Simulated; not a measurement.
# Ni3CdN at 2 levels of theory: results, times and hardware

The system is a crystal of composition Ni3CdN. A run at the r²SCAN level (5 atoms, 10×10×10 k mesh) finished in 27 s, on 1 thread of an Arm Neoverse V1.

Cell: 5 atoms, space group Pm-3m, edges of 3.848 Å, angles of 90°, 11.40 Å³ per atom. Single points with forces and stress, computed with an electronic-structure code. Settings: a 10×10×10 k mesh; no spin polarisation. Each run used 1 thread of an Arm Neoverse V1.

| Method | Basis | Gap (eV) | Pressure (GPa) | Wall time | Notes |
| --- | --- | --- | --- | --- | --- |
| PBE | PAW, 420 eV | none | 1.2 | 10 s | also populations |
| r²SCAN | PAW, 500 eV | none | −4.8 | 27 s |  |

No cost ratio is given, since the runs differ in settings.

The r²SCAN run was launched with `dft run input.yaml --threads 1 --pin off --max-ram 2560MiB --backend cpu --events-out ev --progress --plain --runs-dir out`.

Times are wall-clock times, each measured once on a host shared with other jobs, which makes it rough. The program was a development build of December 2026, and later builds may differ in speed. Results belong to these settings; their convergence is not shown here.
